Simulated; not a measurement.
The cost of calculations on Ca32NF63

The system is a supercell of composition Ca32NF63. A run at the HSE06 level (96 atoms, 1×1×1 shifted k mesh) took 2.4 min, on one NVIDIA H100 GPU and 4 threads of an AMD EPYC 7R13 (Zen 3). Every run below took under five minutes.

Cell: 96 atoms, edges of 10.843 Å, angles of 90°, 13.28 Å³ per atom. Single points with forces, populations and analysis of states, run with an electronic-structure code. Settings: a 1×1×1 shifted k mesh; spin-polarised; symmetry off. Each one ran with one NVIDIA H100 GPU and 4 threads of an AMD EPYC 7R13 (Zen 3).

Method  Basis        Gap (eV)  Largest force (eV/Å)  Net moment (μB)  Wall time
r²SCAN  PAW, 500 eV  1.74      0.045                 2.00             15 s
HSE06   PAW, 420 eV  3.15      0.050                 2.00             2.4 min

No cost ratio is given, since the runs differ in settings.

Starting cell: 96 atoms, edges of 10.843 Å, angles of 90°, 13.28 Å³ per atom. Its atoms' positions may differ from those above. Relaxation of the atoms, computed with an electronic-structure code. Further output: populations and analysis of states. Settings: plane waves to 420 eV with PAW; a 1×1×1 shifted k mesh; spin-polarised; symmetry off. HSE06 took 2.6 min on one NVIDIA GB300 GPU and 8 threads of an Arm Neoverse V2. Result: gap 3.14 eV, net moment 2.00 μB.

The HSE06 (single point) run was launched with:
    dft run in.yaml --threads 4 --pin off --max-ram 42750MiB --runs-dir r --events-out ev --progress --plain --backend cuda --devices 0, --max-vram 37GiB

Times are wall-clock times, each measured once on a host shared with other jobs, which makes it rough. Other jobs may have used the GPU too. The program was a development build of December 2026, and later builds may differ in speed. With spin, its times can include a search for a lower state. Gaps lie between the cell's highest filled and lowest empty level on the k mesh. The results hold for the settings shown, and need not be converged.
